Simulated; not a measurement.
# Ga11O18: results and run times by method

The system is a supercell of composition Ga11O18 with a charge of −3 per cell. A run at the HSE06 level (29 atoms, 1×1×1 shifted k mesh) took 53 s, on one NVIDIA H100 GPU and 2 threads of an AMD EPYC 7R13 (Zen 3).

Cell: 29 atoms, edges of 9.250, 5.877 and 6.416 Å, angles of 103.3°, 103.9° and 90°, 11.34 Å³ per atom. Single points with forces, computed with an electronic-structure code. Settings: no spin polarisation. Each run used one NVIDIA H100 GPU and 2 threads of an AMD EPYC 7R13 (Zen 3).
- LDA (plane waves to 420 eV with PAW (an earlier set); 1×1×1 shifted mesh): 23 s; gap 3.53 eV, largest force 0.547 eV/Å
- PBE (plane waves to 420 eV with PAW (an earlier set); 2×2×2 shifted mesh): 18 s; gap 2.99 eV, largest force 0.054 eV/Å
- r²SCAN (plane waves to 500 eV with PAW (an earlier set); 1×1×1 shifted mesh): 27 s; gap 4.22 eV, largest force 0.470 eV/Å
- HSE06 (plane waves to 420 eV with PAW (an earlier set); 1×1×1 shifted mesh): 53 s; gap 5.45 eV, largest force 0.622 eV/Å

No ratio to PBE is drawn for r²SCAN or HSE06, since the runs differ in settings. From LDA to HSE06 the gap goes from 3.53 to 5.45 eV. At one k point in this cell, the results of HSE06 may be off.

Each time is the wall time of a single run on a host shared with other jobs, which makes it rough. Other jobs may have used the GPU too. The program was a development build of December 2026, and later builds may differ in speed. Gaps lie between the cell's highest filled and lowest empty level on the k mesh. The 1×1×1 mesh is coarse, and a denser one would cost more. Results belong to these settings; their convergence is not shown here.
